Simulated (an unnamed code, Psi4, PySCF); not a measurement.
C3H4: results and run times by method

C3H4 has 7 atoms, and is taken here as neutral and with spin multiplicity 1. A run at the CCSDT(Q)/cc-pVTZ level (146 basis functions) took 2.7 min in the unnamed code, on one NVIDIA H100 GPU and 2 threads of an AMD EPYC 7R13 (Zen 3).

Neighbour distances: C–C 1.30 to 1.50 Å, C–H 1.08 to 1.09 Å. Single points, run with the unnamed code.

Method          Basis                    Energy (hartree)  Correlation energy (hartree)  HOMO–LUMO gap (eV)  Dipole (D)  Wall time  Hardware                                            Notes
BLYP            cc-pVTZ (146 functions)  −116.60570        –                             –                   –           19 s       1 × NVIDIA H100 + 2 threads, AMD EPYC 7R13 (Zen 3)
PBE             cc-pVTZ (146 functions)  −116.50170        –                             5.05                –           21 s       1 × NVIDIA H100 + 2 threads, AMD EPYC 7R13 (Zen 3)
B97M-V          cc-pVTZ (146 functions)  −116.66366        –                             –                   –           20 s       1 × NVIDIA H100 + 2 threads, AMD EPYC 7R13 (Zen 3)
r²SCAN          cc-pVTZ (146 functions)  −116.58545        –                             –                   0.49        13 s       1 × NVIDIA H100 + 2 threads, AMD EPYC 7R13 (Zen 3)  also forces
HF              cc-pVTZ (146 functions)  −115.86452        –                             –                   –           3.3 s      1 thread, AMD EPYC 7R13 (Zen 3)                     unrestricted
B3LYP           cc-pVTZ (146 functions)  −116.66534        –                             –                   –           30 s       1 × NVIDIA H100 + 2 threads, AMD EPYC 7R13 (Zen 3)
BHLYP           cc-pVTZ (146 functions)  −116.58184        –                             –                   –           9.0 s      1 × NVIDIA H100 + 2 threads, AMD EPYC 7R13 (Zen 3)
HSE06           cc-pVTZ (146 functions)  −116.50716        –                             –                   –           9.5 s      1 × NVIDIA H100 + 2 threads, AMD EPYC 7R13 (Zen 3)
PBE-QIDH        cc-pVTZ (146 functions)  −116.49312        –                             –                   –           14 s       1 × NVIDIA H100 + 2 threads, AMD EPYC 7R13 (Zen 3)  3 frozen orbitals
RPA@PBE         cc-pVTZ (146 functions)  −116.63939        −0.79913                      –                   –           11 s       1 × NVIDIA H100 + 2 threads, AMD EPYC 7R13 (Zen 3)  3 frozen orbitals
SC-NEVPT2(8,8)  cc-pVTZ (146 functions)  −116.33338        –                             –                   –           13 s       1 × NVIDIA H100 + 2 threads, AMD EPYC 7R13 (Zen 3)  frozen core
CCSD(T)         cc-pVTZ (146 functions)  −116.39793        −0.53341                      –                   –           19 s       1 × NVIDIA H100 + 2 threads, AMD EPYC 7R13 (Zen 3)  3 frozen orbitals; also forces
CCSD(T)         cc-pVQZ (285 functions)  −116.43136        −0.55940                      –                   –           14 s       1 × NVIDIA H100 + 2 threads, AMD EPYC 7R13 (Zen 3)  3 frozen orbitals
BCCD(T)         cc-pVTZ (146 functions)  −116.39800        −0.53348                      –                   –           8.5 s      1 × NVIDIA H100 + 2 threads, AMD EPYC 7R13 (Zen 3)  3 frozen orbitals
CCSDT(Q)        cc-pVTZ (146 functions)  −116.39943        −0.53491                      –                   –           2.7 min    1 × NVIDIA H100 + 2 threads, AMD EPYC 7R13 (Zen 3)  3 frozen orbitals
CCSDTQ          6-31G (35 functions)     −116.07492        −0.30960                      –                   –           30 s       1 × NVIDIA H100 + 2 threads, AMD EPYC 7R13 (Zen 3)  3 frozen orbitals
full CI         STO-3G (19 functions)    −114.62792        –                             –                   –           35 s       1 × NVIDIA H100 + 2 threads, AMD EPYC 7R13 (Zen 3)  3 frozen orbitals

No ratio to PBE/cc-pVTZ is drawn for the higher levels, because of different settings or a GPU on a shared host. CCSDT(Q)/cc-pVTZ lies 1.50 millihartree below CCSD(T)/cc-pVTZ.

Another geometry was used too. Neighbour distances: C–C 1.29 to 1.50 Å, C–H 1.08 to 1.09 Å. Single points, computed with PySCF 2.14.0. Each one ran with 1 thread of an Arm Neoverse V2.

Method     Basis                        Energy (hartree)  Correlation energy (hartree)  HOMO–LUMO gap (eV)  Dipole (D)  Notes
PBE        aug-cc-pVDZ (105 functions)  −116.47081        –                             5.04                0.48
r²SCAN     aug-cc-pVDZ (105 functions)  −116.55399        –                             5.51                0.50
PBE0       aug-cc-pVDZ (105 functions)  −116.48590        –                             7.20                0.49
B2PLYP     aug-cc-pVDZ (105 functions)  −116.49636        –                             –                   –           3 frozen orbitals
G₀W₀@BP86  def2-TZVP (117 functions)    –                 –                             11.87               –
CCSD(T)    aug-cc-pVDZ (105 functions)  −116.29561        −0.45911                      –                   –           3 frozen orbitals

The GW gap is that between quasiparticle levels.

The geometry is the same as just above. Single points, run with Psi4 1.11. Settings: aug-cc-pVDZ (105 functions).

Method   Energy (hartree)  Correlation energy (hartree)  HOMO–LUMO gap (eV)  Dipole (D)  Hardware                                             Notes
PBE      −116.47081        –                             5.04                0.48        1 thread, AMD EPYC 7R43 (Zen 3)                      also forces
r²SCAN   −116.55400        –                             5.51                0.50        1 thread, Intel Xeon Platinum 8259CL (Cascade Lake)
HF       −115.83650        –                             10.78               0.49        1 thread, Intel Xeon 6975P-C (Granite Rapids)        also forces
ωB97M-V  −116.56880        –                             10.03               0.50        1 thread, Intel Xeon Platinum 8375C (Ice Lake)
B2PLYP   −116.49635        –                             –                   –           1 thread, Intel Xeon Platinum 8375C (Ice Lake)       3 frozen orbitals; density fitting for correlation
MP2      −116.24895        −0.41244                      –                   –           1 thread, Intel Xeon 6975P-C (Granite Rapids)        3 frozen orbitals
MP3      −116.27388        −0.43738                      –                   –           1 thread, Intel Xeon Platinum 8259CL (Cascade Lake)  3 frozen orbitals
CCSD     −116.27772        −0.44122                      –                   –           1 thread, Intel Xeon 6975P-C (Granite Rapids)        3 frozen orbitals

MP2 gives 93 % of the correlation energy of CCSD.

Neighbour distances at the start: C–C 1.31 to 1.51 Å, C–H 1.09 to 1.11 Å. Geometry optimisations, run with the unnamed code.

Method     Basis                       Energy (hartree)  Dipole (D)  Wall time  Hardware                                                 Notes
PBE-D4     def2-SVP (62 functions)     −116.38103        0.52        3.6 s      2 threads, Arm Neoverse V1
r²SCAN-D4  def2-TZVPP (149 functions)  −116.58884        0.50        7.2 s      4 threads, AMD EPYC 7R13 (Zen 3)
B3LYP-D4   def2-TZVPP (149 functions)  −116.67393        0.48        10 s       4 threads, AMD EPYC 7R13 (Zen 3)
B2PLYP     def2-TZVPP (149 functions)  −116.55346        –           75 s       4 threads, Intel Xeon at 2.5 GHz (Skylake/Cascade Lake)  3 frozen orbitals

No ratio to PBE-D4/def2-SVP is drawn for r²SCAN-D4/def2-TZVPP, B3LYP-D4/def2-TZVPP or B2PLYP/def2-TZVPP, since the runs differ in hardware and settings.

The CCSDT(Q)/cc-pVTZ run was launched with:
    dft run in.yaml --threads 2 --pin off --events-out ev --progress --plain --max-ram 49920MiB --backend cuda --devices 0, --max-vram 37GiB

Times are wall-clock times, each measured once on a shared host, where other jobs can slow it. Other jobs may have used the GPU too. The unnamed code was a development build of December 2026, and later builds may differ in speed. Unless noted, its times include a search for a lower state from other starts. Results belong to these settings; their convergence is not shown here.
